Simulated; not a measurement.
# How long does CCSD(T) take for CH12GeSi3?

CH12GeSi3 (SMILES C[SiH2][SiH2][SiH2][GeH3]) has 17 atoms, and is taken here as neutral and with spin multiplicity 1. A run at the CCSD(T)/def2-SVP level (160 basis functions) finished in 27 s, on 4 threads of an Arm Neoverse V2. Every run below took under a minute.

Neighbour distances include: Ge–Si 2.40 Å, Si–Si 2.35 to 2.36 Å, Si–C 1.90 Å, Ge–H 1.55 Å. Single points, run with an electronic-structure code. Each one ran with 4 threads of an Arm Neoverse V2.
- MP2 (def2-TZVPP, 373 functions; 25 frozen orbitals): 9.6 s; energy −2987.89390 hartree, correlation energy −0.82754 hartree
- CCSD(T) (def2-SVP, 160 functions; 25 frozen orbitals): 27 s; energy −2987.25213 hartree, correlation energy −0.80001 hartree

No ratio is drawn from the two times, since the runs differ in settings.

Another geometry was used too. Neighbour distances include: Ge–Si 2.34 Å, Si–Si 2.32 to 2.33 Å, Si–C 1.90 Å, Ge–H 1.50 to 1.51 Å. Single point, run with an electronic-structure code. Settings: def2-SVP (160 functions); no search from other starts. r²SCAN-D4 took 2.1 s on 4 threads of an Arm Neoverse V2. Result: energy −2990.12329 hartree.

The CCSD(T)/def2-SVP run was launched with `dft run input.yaml --threads 4 --pin off --max-ram 7830MiB --events-out events.jsonl --progress --plain --runs-dir runs`.

Times are wall-clock times, each measured once on a shared host, where other jobs can slow it. The program was a development build of December 2026, and later builds may differ in speed. Unless noted, its times include a search for a lower state from other starts. Results belong to these settings; their convergence is not shown here.
